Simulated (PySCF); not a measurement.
Timings for C7H13B: CAM-B3LYP and PBE0

C7H13B (SMILES C=CCC1CBCC1) has 21 atoms, and is taken here as neutral and with spin multiplicity 1. An NMR calculation at the PBE0/pcSseg-1 level (201 basis functions) took 30 s in PySCF, on 1 thread of an Arm Neoverse V2.

Neighbour distances: C–C 1.33 to 1.54 Å, B–C 1.57 Å, C–H 1.09 to 1.12 Å, B–H 1.21 Å. NMR calculations, computed with PySCF 2.14.0 (with in-house routines). Settings: pcSseg-1 (201 functions); density fitting. Each one ran with 1 thread of an Arm Neoverse V2.

Method     Mean C shielding (ppm)  Mean H shielding (ppm)  HOMO–LUMO gap (eV)  Wall time  Notes
CAM-B3LYP  114.2                   28.41                   9.04                36 s
PBE0       116.9                   28.29                   6.58                30 s       also field gradients

No cost ratio is given, since the runs differ in settings.

Each time is the wall time of a single run on a shared host, where other jobs can slow it. Results belong to these settings; their convergence is not shown here.
